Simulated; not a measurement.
Timings for CH4Cl2O2Si: LDA, CCSD(T) and more

CH4Cl2O2Si (SMILES OC(O)(Cl)[SiH2]Cl) has 10 atoms, and is taken here as neutral and with spin multiplicity 1. A run at the CCSD(T)/def2-TZVPP level (275 basis functions) took 6.0 min, on 4 threads of an Arm Neoverse V2. Every run below took under ten minutes.

Neighbour distances include: Si–Cl 2.06 Å, C–Cl 1.82 Å, Si–C 1.91 Å, C–O 1.37 to 1.39 Å. Single points, computed with an electronic-structure code. Each one ran with 4 threads of an Arm Neoverse V2.

Method     Basis                       Energy (hartree)  Correlation energy (hartree)  HOMO–LUMO gap (eV)  Dipole (D)  Wall time  Notes
LDA        def2-TZVPP (275 functions)  −1395.46543       –                             5.80                –           1.9 s
revPBE-D4  def2-TZVPP (275 functions)  −1400.76130       –                             5.94                –           3.1 s
B97M-V     def2-TZVPP (275 functions)  −1400.66278       –                             6.65                –           13 s
r²SCAN-D4  def2-TZVPP (275 functions)  −1400.84613       –                             6.53                1.06        8.0 s      also forces
HSE06-D4   def2-TZVPP (275 functions)  −1400.37279       –                             7.53                –           6.0 s
PBE0-D4    def2-TZVPP (275 functions)  −1400.40390       –                             8.31                –           5.5 s
ωB97X-V    def2-TZVPP (275 functions)  −1400.78137       –                             12.83               –           12 s
B2PLYP     def2-TZVPP (275 functions)  −1400.51117       –                             –                   –           8.5 s      18 frozen orbitals
MP2        def2-QZVPP (501 functions)  −1399.30569       −1.24445                      –                   –           33 s       18 frozen orbitals
RPA@PBE    def2-TZVPP (275 functions)  −1399.77214       −1.83384                      –                   –           8.0 s      18 frozen orbitals
CCSD(T)    def2-TZVPP (275 functions)  −1399.26203       −1.24391                      –                   –           6.0 min    18 frozen orbitals

With matching settings and hardware, B2PLYP/def2-TZVPP took about 4.6 times as long as LDA/def2-TZVPP, RPA@PBE/def2-TZVPP about 4.3 times and CCSD(T)/def2-TZVPP about 190 times. No ratio to LDA/def2-TZVPP is drawn for r²SCAN-D4/def2-TZVPP or MP2/def2-QZVPP, since the runs differ in settings.

The CCSD(T)/def2-TZVPP run was launched with:
    dft run in.yaml --threads 4 --pin off --events-out ev --progress --plain --max-ram 10444MiB

Each time is the wall time of a single run on a host shared with other jobs, which makes it rough. The program was a development build of December 2026, and later builds may differ in speed. Unless noted, its times include a search for a lower state from other starts. Results belong to these settings; their convergence is not shown here.
